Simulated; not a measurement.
# How long does PBE0 take for C10H19GeN?

C10H19GeN has 31 atoms, and is taken here as neutral and with spin multiplicity 3, which need not be its ground state. A run at the PBE0-D4/def2-SVP level (281 basis functions) took 22 s, on 4 threads of an Intel Xeon at 2.6 GHz. Every run below took under a minute.

Neighbour distances include: Ge–N 1.86 Å, Ge–C 1.96 to 1.97 Å, C–N 1.47 Å, C–C 1.35 to 1.54 Å. Single points, run with an electronic-structure code. Settings: def2-SVP (281 functions); unrestricted; no search from other starts. Hardware for each run: 4 threads of an Intel Xeon at 2.6 GHz.
- PBE-D4 (started from an earlier run): 12 s; energy −2522.56841 hartree
- r²SCAN-D4 (started from an earlier run): 21 s; energy −2523.19550 hartree
- PBE0-D4: 22 s; energy −2522.68949 hartree

No ratio to PBE-D4 is drawn for r²SCAN-D4 or PBE0-D4, because of different settings or a start from an earlier run.

The PBE0-D4 run was launched with `dft run in.yaml --threads 4 --pin off --events-out ev --progress --plain --max-ram 6963MiB`.

Times are wall-clock times, each measured once on a host shared with other jobs, which makes it rough. The times of the program are those of a development build of December 2026. The results hold for the settings shown, and need not be converged.
